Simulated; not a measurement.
# SiP2NH7 at 2 levels of theory: results, times and hardware

SiP2NH7 (SMILES N[SiH2]PP) has 11 atoms, and is taken here as neutral and with spin multiplicity 3, which need not be its ground state. A run at the PBE0/def2-TZVPD level (229 basis functions) took 25 s, on 2 threads of an Arm Neoverse V1. Every run below took under a minute.

Neighbour distances include: P–P 2.26 Å, Si–P 2.30 Å, Si–N 1.74 Å, P–H 1.44 to 1.45 Å. Single point, computed with an electronic-structure code. Settings: def2-TZVPD (229 functions); unrestricted. PBE0 took 25 s on 2 threads of an Arm Neoverse V1. Result: energy −1030.64239 hartree.

Another geometry was used too. Neighbour distances include: P–P 2.16 Å, Si–P 2.28 Å, Si–N 1.72 Å, P–H 1.39 Å. Single point, computed with an electronic-structure code. Settings: def2-SVP (103 functions); unrestricted; no search from other starts. r²SCAN-D4 took 5.1 s on 2 threads of an Arm Neoverse V1. Result: energy −1030.55431 hartree.

The PBE0/def2-TZVPD run was launched with `dft run input.yaml --threads 2 --pin off --max-ram 4350MiB --events-out events.jsonl --progress --plain --runs-dir runs`.

Times are wall-clock times, each measured once on a host shared with other jobs, which makes it rough. The times of the program are those of a development build of December 2026. Unless noted, its times include a search for a lower state from other starts. Results belong to these settings; their convergence is not shown here.
